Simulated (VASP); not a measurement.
# Timings for CaCu4In: LDA, r²SCAN and more

The system is a crystal of composition CaCu4In. A run at the r²SCAN level (6 atoms, 5×5×5 k mesh) took 5.0 min in VASP, with 1 MPI rank on an AMD EPYC (Zen 5).

Cell: 6 atoms, space group F-43m, edges of 5.082 Å, angles of 60°, 15.47 Å³ per atom. Single points with forces and stress, run with VASP 6.6.1. Settings: a 5×5×5 k mesh; no spin polarisation. Each run used 1 MPI rank on an AMD EPYC (Zen 5).
- LDA (plane waves to 600 eV with PAW (Ca_sv, Cu, In_d)): 46 s; no gap, pressure −5.5 GPa, largest force 0.015 eV/Å
- PBEsol (plane waves to 600 eV with PAW (Ca_sv, Cu, In_d)): 59 s; no gap, pressure −1.2 GPa, largest force 0.028 eV/Å
- r²SCAN (plane waves to 660 eV with PAW (Ca_sv, Cu, In_d); also fields on a grid): 5.0 min; no gap, pressure 0.6 GPa, largest force 0.010 eV/Å

No ratio to LDA is drawn for r²SCAN, since the runs differ in settings. The time of r²SCAN includes a first step with PBE, which took 76 s.

Each step of the r²SCAN run was launched with `mpirun -np 1 vasp_std > vasp.out`.

Each time is the wall time of a single run on a shared host, where other jobs can slow it. The results hold for the settings shown, and need not be converged.
